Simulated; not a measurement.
# How long does r²SCAN take for CHAlNaSi?

CHAlNaSi (SMILES [Na][Si]#[C][AlH+]) has 5 atoms, and is taken here with a charge of +1 and with spin multiplicity 1. A run at the r²SCAN-D4/def2-SVP level (70 basis functions) needed 4.2 s, on 1 thread of an AMD EPYC (Zen 3). Every run below took under ten seconds.

Neighbour distances: Na–Si 2.85 Å, Si–C 1.75 Å, Al–C 1.87 Å, Al–H 1.59 Å. Single points, run with an electronic-structure code. Hardware for each run: 1 thread of an AMD EPYC (Zen 3).

| Method | Basis | Energy (hartree) | Wall time | Notes |
| --- | --- | --- | --- | --- |
| r²SCAN-D4 | def2-SVP (70 functions) | −732.25709 | 4.2 s | no search from other starts |
| HF | STO-3G (33 functions) | −722.18499 | 0.49 s |  |

No ratio is drawn from the two times, since the runs differ in settings.

The r²SCAN-D4/def2-SVP run was launched with `dft run input.yaml --threads 1 --pin off --max-ram 2610MiB --events-out events.jsonl --progress --plain --runs-dir runs`.

Each time is the wall time of a single run on a shared host, where other jobs can slow it. The times of the program are those of a development build of December 2026. Unless noted, its times include a search for a lower state from other starts. Results belong to these settings; their convergence is not shown here.
